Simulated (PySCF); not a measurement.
# How long does PBE0 take for LuNH3?

LuNH3 has 5 atoms, and is taken here with a charge of +3 and with spin multiplicity 1. A run at the PBE0 level (62 basis functions) finished in 1.6 s in PySCF, on 2 threads of an Arm Neoverse V2, building on an earlier run. Every run below took under ten seconds.

Neighbour distances: Lu–N 2.26 Å, N–H 1.05 Å. Single points with forces, computed with PySCF 2.14.0. Settings: Lu lcecp-1-SVP with ECP60, N def2-SVP, H def2-SVP (62 functions); density fitting; 14 f electrons in the core, outside the multiplicity; started from an earlier run. Each one ran with 2 threads of an Arm Neoverse V2.

| Method | Energy (hartree) | HOMO–LUMO gap (eV) | Wall time |
| --- | --- | --- | --- |
| BP86 | −95.19239 | 5.59 | 1.8 s |
| r²SCAN | −95.13959 | 6.43 | 2.5 s |
| HF | −94.47803 | 14.27 | 0.80 s |
| PBE0 | −95.07998 | 7.76 | 1.6 s |

No ratio to BP86 is drawn for r²SCAN or PBE0, because of a start from an earlier run.

The PBE0 run was launched with `OMP_NUM_THREADS=2 python run.py`.

Times are wall-clock times, each measured once on a shared host, where other jobs can slow it. The results hold for the settings shown, and need not be converged.
